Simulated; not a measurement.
# C4H8Be at 2 levels of theory: results, times and hardware

C4H8Be (SMILES [BeH][CH]1CC1C) has 13 atoms, and is taken here as neutral and with spin multiplicity 1. A run at the r²SCAN-D4/def2-SVP level (105 basis functions) took 1.5 s, on 2 threads of an Arm Neoverse V2. Every run below took under ten seconds.

Neighbour distances: C–C 1.49 to 1.53 Å, Be–C 1.66 Å, C–H 1.08 to 1.09 Å, Be–H 1.28 Å. Single points, run with an electronic-structure code. Each one ran with 2 threads of an Arm Neoverse V2.

| Method | Basis | Energy (hartree) | Wall time | Notes |
| --- | --- | --- | --- | --- |
| r²SCAN-D4 | def2-SVP (105 functions) | −171.68007 | 1.5 s | no search from other starts |
| HF | STO-3G (33 functions) | −168.65351 | 0.14 s |  |

No cost ratio is given, since the runs differ in settings.

The r²SCAN-D4/def2-SVP run was launched with `dft run input.yaml --threads 2 --pin off --max-ram 4350MiB --events-out events.jsonl --progress --plain --runs-dir runs`.

Each time is the wall time of a single run on a host shared with other jobs, which makes it rough. The times of the program are those of a development build of December 2026. Unless noted, its times include a search for a lower state from other starts. The results hold for the settings shown, and need not be converged.
